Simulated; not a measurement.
# What ωB97 and RPA@HF cost for C3H7GaO

C3H7GaO has 12 atoms, and is taken here as neutral and with spin multiplicity 3, which need not be its ground state. A run at the RPA@HF/6-31G* level (102 basis functions) needed 23 s, on 4 threads of an Arm Neoverse V1. Every run below took under five minutes.

Neighbour distances include: Ga–O 1.83 Å, Ga–C 1.95 to 2.38 Å, C–O 1.43 Å, C–C 1.54 Å. Single points, run with an electronic-structure code. Each one ran with 4 threads of an Arm Neoverse V1.
- ωB97 (def2-SVP, 123 functions; unrestricted; also forces): 61 s; energy −2118.13222 hartree, dipole 3.23 D
- RPA@HF (6-31G*, 102 functions; 13 frozen orbitals; restricted open-shell): 23 s; energy −2116.18490 hartree, correlation energy −0.85719 hartree

No ratio is drawn from the two times, since the runs differ in settings.

The RPA@HF/6-31G* run was launched with `dft run in.yaml --threads 4 --pin off --events-out ev --progress --plain --max-ram 10444MiB`.

Times are wall-clock times, each measured once on a shared host, where other jobs can slow it. The times of the program are those of a development build of December 2026. Unless noted, its times include a search for a lower state from other starts. Results belong to these settings; their convergence is not shown here.
